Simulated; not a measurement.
# MgGaNH5O at 2 levels of theory: results, times and hardware

MgGaNH5O has 9 atoms, and is taken here as neutral and with spin multiplicity 2. A run at the r²SCAN-D4/def2-SVP level (103 basis functions) finished in 4.8 s, on 2 threads of an Arm Neoverse V1. Every run below took under ten seconds.

Neighbour distances include: Mg–Ga 2.93 Å, Ga–O 1.77 Å, Ga–N 2.36 Å, Mg–N 2.07 Å. No bond of normal length joins MgGaNH3O, H and H, which come within 0.86 Å. Single points, run with an electronic-structure code. Settings: unrestricted. Hardware for each run: 2 threads of an Arm Neoverse V1.

| Method | Basis | Energy (hartree) | Wall time | Notes |
| --- | --- | --- | --- | --- |
| r²SCAN-D4 | def2-SVP (103 functions) | −2257.37845 | 4.8 s | no search from other starts |
| HF | STO-3G (42 functions) | −2228.46562 | 3.6 s |  |

No cost ratio is given, since the runs differ in settings. ⟨S²⟩ of the unrestricted determinant reaches 1.76, against 0.75 for a pure spin state.

The r²SCAN-D4/def2-SVP run was launched with `dft run input.yaml --threads 2 --pin off --max-ram 4350MiB --events-out events.jsonl --progress --plain --runs-dir runs`.

Each time is the wall time of a single run on a host shared with other jobs, which makes it rough. The program was a development build of December 2026, and later builds may differ in speed. Unless noted, its times include a search for a lower state from other starts. Results belong to these settings; their convergence is not shown here.
